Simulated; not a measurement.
Timings for CH4BrClSi: BLYP, CCSD(T) and more

CH4BrClSi (SMILES Cl[SiH2]CBr) has 8 atoms, and is taken here as neutral and with spin multiplicity 1. A run at the CCSD(T)/def2-TZVPP level (219 basis functions) needed 1.8 min, on 4 threads of an Arm Neoverse V1. Every run below took under five minutes.

Neighbour distances include: C–Br 1.94 Å, Si–Cl 2.05 Å, Si–C 1.87 Å, Si–H 1.48 Å. Single points, run with an electronic-structure code. Each one ran with 4 threads of an Arm Neoverse V1.

Method      Basis                       Energy (hartree)  Correlation energy (hartree)  HOMO–LUMO gap (eV)  Dipole (D)  Wall time  Notes
BLYP-D4     def2-TZVPP (219 functions)  −3364.45943       –                             5.08                –           2.0 s
revPBE-D4   def2-TZVPP (219 functions)  −3364.09244       –                             5.16                –           1.9 s
B97M-V      def2-TZVPP (219 functions)  −3363.79813       –                             5.79                –           9.5 s
r²SCAN-D4   def2-TZVPP (219 functions)  −3364.35776       –                             5.66                2.16        4.7 s      also forces
HSE06-D4    def2-TZVPP (219 functions)  −3363.82570       –                             6.58                –           3.8 s
PBE0-D4     def2-TZVPP (219 functions)  −3363.83851       –                             7.36                –           3.4 s
r²SCANh-D4  def2-TZVPP (219 functions)  −3364.35340       –                             6.48                –           6.0 s
PBE-QIDH    def2-TZVPP (219 functions)  −3363.35180       –                             –                   –           5.5 s      20 frozen orbitals
MP2         def2-QZVPP (406 functions)  −3362.33512       −1.12060                      –                   –           19 s       20 frozen orbitals
RPA@PBE     def2-TZVPP (219 functions)  −3362.33581       −1.24748                      –                   –           4.1 s      20 frozen orbitals
CCSD(T)     def2-TZVPP (219 functions)  −3361.98039       −0.83900                      –                   –           1.8 min    20 frozen orbitals

At the same numerical settings on the same kind of machine, PBE-QIDH/def2-TZVPP took about 2.7 times as long as BLYP-D4/def2-TZVPP, RPA@PBE/def2-TZVPP about 2.0 times and CCSD(T)/def2-TZVPP about 54 times. No ratio to BLYP-D4/def2-TZVPP is drawn for r²SCAN-D4/def2-TZVPP or MP2/def2-QZVPP, since the runs differ in settings.

The CCSD(T)/def2-TZVPP run was launched with:
    dft run in.yaml --threads 4 --pin off --events-out ev --progress --plain --max-ram 10444MiB

Times are wall-clock times, each measured once on a shared host, where other jobs can slow it. The program was a development build of December 2026, and later builds may differ in speed. Unless noted, its times include a search for a lower state from other starts. Results belong to these settings; their convergence is not shown here.
